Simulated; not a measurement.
# C2H7F3MoO3: results and run times by method

C2H7F3MoO3 has 16 atoms, and is taken here with a charge of +1 and with spin multiplicity 2. A run at the PBE0-DH/def2-TZVPP level (402 basis functions) took 38 s, on one NVIDIA H100 GPU and 5 threads of an AMD EPYC 7R13 (Zen 3). Every run below took under a minute.

Neighbour distances include: Mo–F 1.87 to 1.88 Å, Mo–O 1.82 to 1.88 Å, C–O 1.40 Å, O–H 0.96 Å. Single point with forces, run with an electronic-structure code. Settings: def2-TZVPP (402 functions); unrestricted; core potential. PBE0-DH (8 frozen orbitals) took 38 s on one NVIDIA H100 GPU and 5 threads of an AMD EPYC 7R13 (Zen 3). Result: energy −673.20233 hartree.

⟨S²⟩ of the unrestricted determinant reaches 0.92, against 0.75 for a pure spin state.

Another geometry was used too. Neighbour distances include: Mo–F 1.93 to 2.19 Å, Mo–O 1.52 to 1.83 Å, Mo–C 2.66 Å, C–O 1.38 to 1.67 Å. No bond of normal length joins C2H6F3MoO3 and H, which come within 1.36 Å. The geometry need not be a minimum. Single point, run with an electronic-structure code. Settings: def2-TZVPD (417 functions); unrestricted; core potential. PBEsol took 55 s on one NVIDIA H100 GPU and 5 threads of an AMD EPYC 7R13 (Zen 3). Result: energy −670.84589 hartree.

The PBE0-DH/def2-TZVPP run was launched with `dft run in.yaml --threads 5 --pin off --events-out ev --progress --plain --max-ram 66560MiB --backend cuda --devices 0, --max-vram 37GiB`.

Each time is the wall time of a single run on a host shared with other jobs, which makes it rough. Other jobs may have used the GPU too. The times of the program are those of a development build of December 2026. Unless noted, its times include a search for a lower state from other starts. Results belong to these settings; their convergence is not shown here.
